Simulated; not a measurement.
What PBE and r²SCAN cost for PdTl2Cl6

The system is a crystal of composition PdTl2Cl6. A run at the r²SCAN level (9 atoms, 4×4×4 k mesh) finished in 10 s, on 2 threads of an Arm Neoverse V2.

Cell: 9 atoms, space group Fm-3m, edges of 6.942 Å, angles of 60°, 26.29 Å³ per atom. Single points with forces, stress and bands on a path, computed with an electronic-structure code. Settings: a 4×4×4 k mesh; no spin polarisation. Hardware for each run: 2 threads of an Arm Neoverse V2.

Method  Basis        Gap (eV)  Pressure (GPa)  Largest force (eV/Å)  Wall time
PBE     PAW, 420 eV  1.05      1.4             0.104                 3.8 s
r²SCAN  PAW, 500 eV  1.22      0.0             0.000                 10 s

No cost ratio is given, since the runs differ in settings.

The r²SCAN run was launched with:
    dft run input.yaml --threads 2 --pin off --max-ram 3686MiB --backend cpu --events-out ev --progress --plain --runs-dir out

Times are wall-clock times, each measured once on a shared host, where other jobs can slow it. The program was a development build of December 2026, and later builds may differ in speed. Gaps are read on the k mesh, which can miss the band edges. The results hold for the settings shown, and need not be converged.
